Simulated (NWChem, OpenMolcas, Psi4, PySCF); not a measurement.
# C3H6O at 12 levels of theory: results, times and hardware

C3H6O has 10 atoms, and is taken here with a charge of +1 and with spin multiplicity 2. A run at the CCSD(T)/6-31G* level (68 basis functions) needed 67 s in Psi4, on 1 thread of an AMD EPYC 7B13 (Zen 3).

Neighbour distances: C–O 1.43 Å, C–C 1.53 Å, C–H 1.09 Å. Single points, computed with Psi4 1.11. Settings: 6-31G* (68 functions); unrestricted.

| Method | Energy (hartree) | Correlation energy (hartree) | Wall time | Hardware | Notes |
| --- | --- | --- | --- | --- | --- |
| PBE | −192.52214 | – | 28 s | 1 thread, Intel Xeon 6975P-C (Granite Rapids) | also forces |
| r²SCAN | −192.64304 | – | 58 s | 1 thread, Intel Xeon 6975P-C (Granite Rapids) | also forces |
| HF | −191.59575 | – | 3.3 s | 1 thread, Intel Xeon 6975P-C (Granite Rapids) | also forces |
| B3LYP | −192.75685 | – | 25 s | 1 thread, Intel Xeon 6975P-C (Granite Rapids) | also forces |
| PBE0 | −192.53389 | – | 23 s | 1 thread, Intel Xeon 6975P-C (Granite Rapids) | also forces |
| ωB97M-V | −192.66352 | – | 7.0 min | 1 thread, Intel Xeon Platinum 8259CL (Cascade Lake) |  |
| DSD-PBEP86 | −192.32023 | – | 22 s | 1 thread, Intel Xeon 6975P-C (Granite Rapids) | 4 frozen orbitals; density fitting for correlation |
| MP2 | −192.10624 | −0.51049 | 3.6 s | 1 thread, Intel Xeon 6975P-C (Granite Rapids) | 4 frozen orbitals |
| MP3 | −192.14443 | −0.54869 | 6.0 s | 1 thread, Intel Xeon 6975P-C (Granite Rapids) | 4 frozen orbitals |
| CCSD | −192.16053 | −0.56479 | 28 s | 1 thread, Intel Xeon 6975P-C (Granite Rapids) | 4 frozen orbitals |
| CCSD(T) | −192.17766 | −0.58192 | 67 s | 1 thread, AMD EPYC 7B13 (Zen 3) | 4 frozen orbitals |

At the same numerical settings on the same kind of machine, MP3 took about 1.7 times as long as MP2, and CCSD about 7.6 times. No ratio to MP2 is drawn for CCSD(T), since the runs differ in hardware. MP2 gives 88 % of the correlation energy of CCSD(T).

The geometry is the same as above. Single points, run with PySCF 2.14.0. Settings: 6-31G* (68 functions); unrestricted. Each one ran with 1 thread of an Arm Neoverse V1.

| Method | Energy (hartree) | Correlation energy (hartree) | Notes |
| --- | --- | --- | --- |
| PBE | −192.52214 | – |  |
| r²SCAN | −192.64303 | – |  |
| PBE0 | −192.53389 | – |  |
| B2PLYP | −192.53398 | – | 4 frozen orbitals |
| CCSD(T) | −192.17766 | −0.58192 | 4 frozen orbitals |

The geometry is the same as above. Single points, run with OpenMolcas 26.06. Settings: 6-31G* (68 functions). Each run used 1 thread of an Arm Neoverse V2.

| Method | Energy (hartree) | Notes |
| --- | --- | --- |
| PBE | −192.52214 | unrestricted |
| r²SCAN | −192.64302 | unrestricted |
| HF | −191.59575 | unrestricted |
| PBE0 | −192.53389 | unrestricted |
| CCSD(T) | −192.17774 | 4 frozen orbitals; restricted open-shell |

The geometry is the same as above. Single points, run with NWChem 7.3.0. Settings: 6-31G* (68 functions); unrestricted.

| Method | Energy (hartree) | Correlation energy (hartree) | Hardware | Notes |
| --- | --- | --- | --- | --- |
| r²SCAN | −192.64303 | – | 1 thread, Intel Xeon 6975P-C (Granite Rapids) |  |
| HF | −191.59575 | – | 1 thread, AMD EPYC 9B45 (Zen 5) |  |
| B3LYP | −192.75685 | – | 1 thread, AMD EPYC 9B45 (Zen 5) |  |
| MP2 | −192.10624 | −0.51049 | 1 thread, AMD EPYC 9B45 (Zen 5) | 4 frozen orbitals |
| CCSD(T) | −192.17766 | −0.58192 | 1 thread, Intel Xeon 6975P-C (Granite Rapids) | 4 frozen orbitals |

No ratio to r²SCAN is drawn for B3LYP, MP2 or CCSD(T), since the runs differ in hardware or settings. MP2 gives 88 % of the correlation energy of CCSD(T).

The CCSD(T) (Psi4) run was launched with `psi4 -i c3h6o.in -o c3h6o.out -n 1`.

Times are wall-clock times, each measured once on a host shared with other jobs, which makes it rough. Results belong to these settings; their convergence is not shown here.
